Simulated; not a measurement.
# Timings for GaBGeH2Cl: HF and r²SCAN

GaBGeH2Cl has 6 atoms, and is taken here as neutral and with spin multiplicity 2. A run at the r²SCAN-D4/def2-SVP level (106 basis functions) finished in 4.5 s, on 2 threads of an Intel Xeon Platinum 8488C (Sapphire Rapids). Every run below took under a minute.

Neighbour distances include: Ga–Ge 2.63 Å, Ga–Cl 2.11 Å, B–Ge 1.91 Å, Ga–B 2.27 Å. Single points, run with an electronic-structure code. Settings: unrestricted. Hardware for each run: 2 threads of an Intel Xeon Platinum 8488C (Sapphire Rapids).

| Method | Basis | Energy (hartree) | Wall time | Notes |
| --- | --- | --- | --- | --- |
| r²SCAN-D4 | def2-SVP (106 functions) | −4487.36349 | 4.5 s | no search from other starts |
| HF | STO-3G (52 functions) | −4432.81969 | 19 s |  |

No ratio is drawn from the two times, since the runs differ in settings. ⟨S²⟩ of the unrestricted determinant reaches 1.56, against 0.75 for a pure spin state.

The r²SCAN-D4/def2-SVP run was launched with `dft run input.yaml --threads 2 --pin off --max-ram 4350MiB --events-out events.jsonl --progress --plain --runs-dir runs`.

Each time is the wall time of a single run on a host shared with other jobs, which makes it rough. The times of the program are those of a development build of December 2026. Unless noted, its times include a search for a lower state from other starts. The results hold for the settings shown, and need not be converged.
